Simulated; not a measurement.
# The cost of calculations on CHSi2

CHSi2 has 4 atoms, and is taken here with a charge of −1 and with spin multiplicity 1. A run at the r²SCAN-D4/def2-SVPD level (76 basis functions) needed 0.52 s, on 2 threads of an Intel Xeon 6975P-C (Granite Rapids). Every run below took under ten seconds.

Neighbour distances: Si–C 1.77 Å. No bond of normal length joins CSi2 and H, which come within 2.78 Å. Single points, computed with an electronic-structure code. Each one ran with 2 threads of an Intel Xeon 6975P-C (Granite Rapids).
- r²SCAN-D4 (def2-SVPD, 76 functions; no search from other starts): 0.52 s; energy −617.25867 hartree, HOMO–LUMO gap 1.08 eV
- HF (STO-3G, 24 functions): 0.08 s; energy −608.62298 hartree

No ratio is drawn from the two times, since the runs differ in settings. The highest filled level lies above zero in at least one run, where the extra charge is then held only by the finite basis.

The r²SCAN-D4/def2-SVPD run was launched with `dft run input.yaml --threads 2 --pin off --max-ram 4350MiB --events-out events.jsonl --progress --plain --runs-dir runs`.

Each time is the wall time of a single run on a shared host, where other jobs can slow it. The times of the program are those of a development build of December 2026. Unless noted, its times include a search for a lower state from other starts. Results belong to these settings; their convergence is not shown here.
